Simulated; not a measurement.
# Timings for C2H6Cl3FMoO2: LDA, CCSD(T) and more

C2H6Cl3FMoO2 (SMILES C[O][Mo]([F])([Cl])([Cl])([Cl])[O]C) has 15 atoms, and is taken here as neutral and with spin multiplicity 1. A run at the CCSD(T)/def2-TZVPP level (421 basis functions) finished in 39 s, on one NVIDIA H100 GPU and 4 threads of an AMD EPYC 7R13 (Zen 3).

Neighbour distances include: Mo–Cl 2.31 to 2.32 Å, Mo–F 1.88 Å, Mo–O 1.81 to 1.82 Å, C–O 1.39 to 1.40 Å. Single points, run with an electronic-structure code. Settings: core potential. Each run used one NVIDIA H100 GPU and 4 threads of an AMD EPYC 7R13 (Zen 3).

| Method | Basis | Energy (hartree) | Correlation energy (hartree) | HOMO–LUMO gap (eV) | Dipole (D) | Wall time | Notes |
| --- | --- | --- | --- | --- | --- | --- | --- |
| LDA | def2-TZVPP (421 functions) | −1772.33924 | – | 2.29 | – | 2.5 s |  |
| revPBE-D4 | def2-TZVPP (421 functions) | −1779.07344 | – | 2.29 | – | 3.5 s |  |
| B97M-V | def2-TZVPP (421 functions) | −1778.89563 | – | 2.57 | – | 6.0 s |  |
| r²SCAN-D4 | def2-TZVPP (421 functions) | −1779.12803 | – | 2.51 | 4.45 | 4.9 s | also forces |
| CAM-B3LYP-D4 | def2-TZVPP (421 functions) | −1779.18431 | – | 6.36 | – | 2.7 s |  |
| HSE06-D4 | def2-TZVPP (421 functions) | −1778.45483 | – | 3.35 | – | 2.6 s |  |
| PBE0-D4 | def2-TZVPP (421 functions) | −1778.49398 | – | 4.11 | – | 3.8 s |  |
| PBE-QIDH | def2-TZVPP (421 functions) | −1778.12187 | – | – | – | 4.2 s | 20 frozen orbitals |
| MP2 | def2-QZVPP (756 functions) | −1777.22678 | −2.49670 | – | – | 5.5 s | 20 frozen orbitals |
| RPA@PBE | def2-TZVPP (421 functions) | −1777.99031 | −3.47956 | – | – | 8.0 s | 20 frozen orbitals |
| CCSD(T) | def2-TZVPP (421 functions) | −1777.07783 | −2.40855 | – | – | 39 s | 20 frozen orbitals |

No ratio to LDA/def2-TZVPP is drawn for the higher levels, because of different settings or a GPU on a shared host.

The CCSD(T)/def2-TZVPP run was launched with `dft run in.yaml --threads 4 --pin off --events-out ev --progress --plain --max-ram 46080MiB --backend cuda --devices 0, --max-vram 37GiB`.

Each time is the wall time of a single run on a shared host, where other jobs can slow it. Other jobs may have used the GPU too. The times of the program are those of a development build of December 2026. Unless noted, its times include a search for a lower state from other starts. The results hold for the settings shown, and need not be converged.
